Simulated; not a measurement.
# Timings for Si2PH7S: HF and r²SCAN

Si2PH7S (SMILES [SiH3][SiH2]PS) has 11 atoms, and is taken here as neutral and with spin multiplicity 1. A run at the r²SCAN-D4/def2-SVP level (107 basis functions) took 2.3 s, on 2 threads of an Arm Neoverse V2.

Neighbour distances include: P–S 2.09 Å, Si–P 2.26 Å, Si–Si 2.33 Å, S–H 1.33 Å. Single points, run with an electronic-structure code. Each one ran with 2 threads of an Arm Neoverse V2.

| Method | Basis | Energy (hartree) | HOMO–LUMO gap (eV) | Wall time | Notes |
| --- | --- | --- | --- | --- | --- |
| r²SCAN-D4 | def2-SVP (107 functions) | −1322.21737 | 5.16 | 2.3 s | no search from other starts |
| HF | STO-3G (43 functions) | −1305.39305 | – | 0.18 s |  |

No ratio is drawn from the two times, since the runs differ in settings.

The r²SCAN-D4/def2-SVP run was launched with `dft run input.yaml --threads 2 --pin off --max-ram 4350MiB --events-out events.jsonl --progress --plain --runs-dir runs`.

Times are wall-clock times, each measured once on a shared host, where other jobs can slow it. The times of the program are those of a development build of December 2026. Unless noted, its times include a search for a lower state from other starts. The results hold for the settings shown, and need not be converged.
